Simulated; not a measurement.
# CH5GaSn at 2 levels of theory: results, times and hardware

CH5GaSn has 8 atoms, and is taken here as neutral and with spin multiplicity 3, which need not be its ground state. A run at the PBE0/def2-TZVPD level (192 basis functions) needed 9.3 s, on 2 threads of an Intel Xeon 6975P-C (Granite Rapids).

Neighbour distances: Ga–Sn 2.49 Å, Ga–C 1.97 Å, Sn–H 1.92 Å, C–H 1.10 Å. Single point, computed with an electronic-structure code. Settings: def2-TZVPD (192 functions); unrestricted; core potential. PBE0 took 9.3 s on 2 threads of an Intel Xeon 6975P-C (Granite Rapids). Result: energy −2179.87826 hartree.

Another geometry was used too. Neighbour distances: Ga–Sn 2.63 Å, Ga–C 2.10 Å, Sn–H 1.79 Å, C–H 1.10 Å. Single point, run with an electronic-structure code. Settings: def2-SVP (97 functions); unrestricted; no search from other starts; core potential. r²SCAN-D4 took 3.3 s on 2 threads of an Intel Xeon 6975P-C (Granite Rapids). Result: energy −2179.89900 hartree.

The PBE0/def2-TZVPD run was launched with `dft run input.yaml --threads 2 --pin off --max-ram 4350MiB --events-out events.jsonl --progress --plain --runs-dir runs`.

Each time is the wall time of a single run on a shared host, where other jobs can slow it. The times of the program are those of a development build of December 2026. Unless noted, its times include a search for a lower state from other starts. The results hold for the settings shown, and need not be converged.
